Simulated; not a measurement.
# Timings for Be3Se3: PBE, PBE0 and more

Be3Se3 has 6 atoms, and is taken here as neutral and with spin multiplicity 1. A run at the PBE0-D4/def2-TZVPD level (237 basis functions) needed 7.0 s, on 4 threads of an Arm Neoverse V2. Every run below took under ten seconds.

Neighbour distances: Be–Se 2.08 Å, Be–Be 2.22 Å. Single points, computed with an electronic-structure code. Settings: def2-TZVPD (237 functions); no search from other starts. Hardware for each run: 4 threads of an Arm Neoverse V2.

| Method | Energy (hartree) | HOMO–LUMO gap (eV) | Wall time | Notes |
| --- | --- | --- | --- | --- |
| PBE-D4 | −7247.99137 | 2.08 | 4.1 s | started from an earlier run |
| BHLYP-D4 | −7249.11271 | 5.53 | 8.5 s | started from an earlier run |
| PBE0-D4 | −7248.23636 | 3.79 | 7.0 s |  |

No ratio to PBE-D4 is drawn for BHLYP-D4 or PBE0-D4, because of different settings or a start from an earlier run.

The PBE0-D4 run was launched with `dft run in.yaml --threads 4 --pin off --events-out ev --progress --plain --max-ram 4787MiB`.

Times are wall-clock times, each measured once on a host shared with other jobs, which makes it rough. The program was a development build of December 2026, and later builds may differ in speed. Results belong to these settings; their convergence is not shown here.
